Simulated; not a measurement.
# What PBE and PBE0 cost for CoN3O3

CoN3O3 has 7 atoms, and is taken here with a charge of +1 and with spin multiplicity 2. A run at the PBE0-D4/def2-SVP level (115 basis functions) finished in 43 s, on 1 thread of an Arm Neoverse N1. Every run below took under a minute.

Neighbour distances: Co–N 1.64 Å, N–O 1.15 Å. Single point with forces, computed with an electronic-structure code. Settings: def2-SVP (115 functions); unrestricted. PBE0-D4 took 43 s on 1 thread of an Arm Neoverse N1. Result: energy −1771.14956 hartree.

⟨S²⟩ of the unrestricted determinant reaches 1.38, against 0.75 for a pure spin state.

Another geometry was used too. Neighbour distances: Co–N 1.66 Å, N–O 1.17 Å. Single point with forces, run with an electronic-structure code. Settings: def2-SVP (115 functions); unrestricted. PBE-D4 took 22 s on 1 thread of an Arm Neoverse V1. Result: energy −1771.29447 hartree.

The PBE0-D4 run was launched with `dft run input.yaml --threads 1 --pin off --max-ram 2560MiB --backend cpu --events-out ev --progress --plain --runs-dir out`.

Each time is the wall time of a single run on a host shared with other jobs, which makes it rough. The program was a development build of December 2026, and later builds may differ in speed. Unless noted, its times include a search for a lower state from other starts. The results hold for the settings shown, and need not be converged.
